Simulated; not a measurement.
# Timings for C4H4BClSe: r²SCAN, CCSD(T) and more

C4H4BClSe (SMILES Bc1cc[se]c1Cl) has 11 atoms, and is taken here as neutral and with spin multiplicity 1. A run at the CCSD(T)/def2-SVP level (140 basis functions) took 1.7 min, on 2 threads of an AMD EPYC (Zen 3).

Neighbour distances include: C–Se 1.87 to 1.88 Å, C–Cl 1.72 Å, C–C 1.36 to 1.45 Å, B–C 1.53 Å. Single points, run with an electronic-structure code. Hardware for each run: 2 threads of an AMD EPYC (Zen 3).

| Method | Basis | Energy (hartree) | Correlation energy (hartree) | Wall time | Notes |
| --- | --- | --- | --- | --- | --- |
| MP2 | def2-TZVPP (301 functions) | −3039.04893 | −1.19424 | 38 s | 19 frozen orbitals |
| CCSD(T) | def2-SVP (140 functions) | −3038.25432 | −1.05389 | 1.7 min | 19 frozen orbitals |

No ratio is drawn from the two times, since the runs differ in settings.

Another geometry was used too. Neighbour distances include: C–Se 1.86 to 1.87 Å, C–Cl 1.70 Å, C–C 1.35 to 1.43 Å, B–C 1.53 Å. Single point, computed with an electronic-structure code. Settings: def2-SVP (140 functions); no search from other starts. r²SCAN-D4 took 7.5 s on 2 threads of an AMD EPYC (Zen 3). Result: energy −3040.68561 hartree, HOMO–LUMO gap 3.36 eV.

The CCSD(T)/def2-SVP run was launched with `dft run input.yaml --threads 2 --pin off --max-ram 5220MiB --events-out events.jsonl --progress --plain --runs-dir runs`.

Each time is the wall time of a single run on a host shared with other jobs, which makes it rough. The program was a development build of December 2026, and later builds may differ in speed. Unless noted, its times include a search for a lower state from other starts. The results hold for the settings shown, and need not be converged.
